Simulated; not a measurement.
# The cost of calculations on Na2CdCl4

The system is a crystal of composition Na2CdCl4. A run at the r²SCAN level (14 atoms, 4×3×7 k mesh) finished in 2.0 min, on 1 thread of an Arm Neoverse V1. Every run below took under five minutes.

Cell: 14 atoms, space group Pbam, edges of 7.005, 11.943 and 3.930 Å, angles of 90°, 23.48 Å³ per atom. Single points with forces, stress, populations and field gradients, run with an electronic-structure code. Settings: a 4×3×7 k mesh; no spin polarisation. Each run used 1 thread of an Arm Neoverse V1.

| Method | Basis | Gap (eV) | Pressure (GPa) | Largest force (eV/Å) | Wall time |
| --- | --- | --- | --- | --- | --- |
| PBE | PAW, 420 eV | 3.73 | 1.4 | 0.062 | 52 s |
| r²SCAN | PAW, 500 eV | 4.38 | 0.0 | 0.031 | 2.0 min |

No cost ratio is given, since the runs differ in settings.

The r²SCAN run was launched with `dft run input.yaml --threads 1 --pin off --max-ram 2560MiB --backend cpu --events-out ev --progress --plain --runs-dir out`.

Times are wall-clock times, each measured once on a shared host, where other jobs can slow it. The program was a development build of December 2026, and later builds may differ in speed. Gaps are read on the k mesh, which can miss the band edges. The results hold for the settings shown, and need not be converged.
